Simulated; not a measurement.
# The cost of calculations on C4H10BF

C4H10BF (SMILES CC(C)(C)BF) has 16 atoms, and is taken here as neutral and with spin multiplicity 1. A run at the r²SCAN-D4/def2-SVP level (134 basis functions) took 2.9 s, on 2 threads of an Arm Neoverse V1.

Neighbour distances include: B–F 1.31 Å, C–C 1.53 to 1.54 Å, B–C 1.60 Å, C–H 1.09 Å. Single points, computed with an electronic-structure code. Hardware for each run: 2 threads of an Arm Neoverse V1.

| Method | Basis | Energy (hartree) | Wall time | Notes |
| --- | --- | --- | --- | --- |
| r²SCAN-D4 | def2-SVP (134 functions) | −282.81694 | 2.9 s | no search from other starts |
| HF | STO-3G (40 functions) | −277.93304 | 0.24 s |  |

No ratio is drawn from the two times, since the runs differ in settings.

The r²SCAN-D4/def2-SVP run was launched with `dft run input.yaml --threads 2 --pin off --max-ram 4350MiB --events-out events.jsonl --progress --plain --runs-dir runs`.

Each time is the wall time of a single run on a shared host, where other jobs can slow it. The times of the program are those of a development build of December 2026. Unless noted, its times include a search for a lower state from other starts. The results hold for the settings shown, and need not be converged.
